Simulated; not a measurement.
# The cost of calculations on Si17H22O

Si17H22O has 40 atoms, and is taken here with a charge of −1 and with spin multiplicity 2. A run at the PBE0-D4/def2-TZVP level (792 basis functions) took 37 s, on one NVIDIA H100 GPU and 2 threads of an AMD EPYC 7R13 (Zen 3). Every run below took under five minutes.

Neighbour distances: Si–Si 2.35 to 2.36 Å, Si–O 1.55 Å, Si–H 1.50 Å. Single points, computed with an electronic-structure code. Settings: def2-TZVP (792 functions); unrestricted; no search from other starts; density fitting. Hardware for each run: one NVIDIA H100 GPU and 2 threads of an AMD EPYC 7R13 (Zen 3).

| Method | Energy (hartree) | Wall time | Notes |
| --- | --- | --- | --- |
| PBE-D4 | −5007.75585 | 30 s | started from an earlier run |
| revPBE-D4 | −5009.42476 | 26 s | started from an earlier run |
| PBE0-D4 | −5008.22857 | 37 s |  |

No ratio to PBE-D4 is drawn for PBE0-D4, since the runs differ in settings. The highest filled level lies above zero in at least one run, where the extra charge is then held only by the finite basis. A busy host probably lengthened the runs of PBE-D4, revPBE-D4 and PBE0-D4.

The starting geometry is the same as above. Geometry optimisation, run with an electronic-structure code. Settings: def2-SVP (430 functions); unrestricted; no search from other starts; density fitting. r²SCAN-D4 took 1.8 min on one NVIDIA H100 GPU and 2 threads of an AMD EPYC 7R13 (Zen 3). Result: energy −5008.07443 hartree.

The PBE0-D4/def2-TZVP run was launched with `dft run in.yaml --threads 2 --pin off --events-out ev --progress --plain --max-ram 32768MiB --backend cuda --devices 0, --max-vram 18GiB`.

Each time is the wall time of a single run on a shared host, where other jobs can slow it. Other jobs may have used the GPU too. The times of the program are those of a development build of December 2026. The results hold for the settings shown, and need not be converged.
